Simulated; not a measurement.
# C2H10B2: results and run times by method

C2H10B2 has 14 atoms, and is taken here with a charge of +1 and with spin multiplicity 2. A run at the PBE0-D4/def2-TZVP level (184 basis functions) took 2.8 s, on 4 threads of an Arm Neoverse V2, building on an earlier run. Every run below took under ten seconds.

Neighbour distances: B–C 1.58 Å, B–B 1.81 Å, C–H 1.10 Å, B–H 1.21 to 1.33 Å. Single points, computed with an electronic-structure code. Settings: def2-TZVP (184 functions); unrestricted; no search from other starts; started from an earlier run. Each one ran with 4 threads of an Arm Neoverse V2.

| Method | Energy (hartree) | Wall time |
| --- | --- | --- |
| PBE-D4 | −131.38176 | 2.2 s |
| r²SCAN-D4 | −131.49562 | 4.3 s |
| PBE0-D4 | −131.40199 | 2.8 s |

No ratio to PBE-D4 is drawn for r²SCAN-D4 or PBE0-D4, because of a start from an earlier run.

The PBE0-D4 run was launched with `dft run in.yaml --threads 4 --pin off --events-out ev --progress --plain --max-ram 3916MiB`.

Each time is the wall time of a single run on a shared host, where other jobs can slow it. The program was a development build of December 2026, and later builds may differ in speed. Results belong to these settings; their convergence is not shown here.
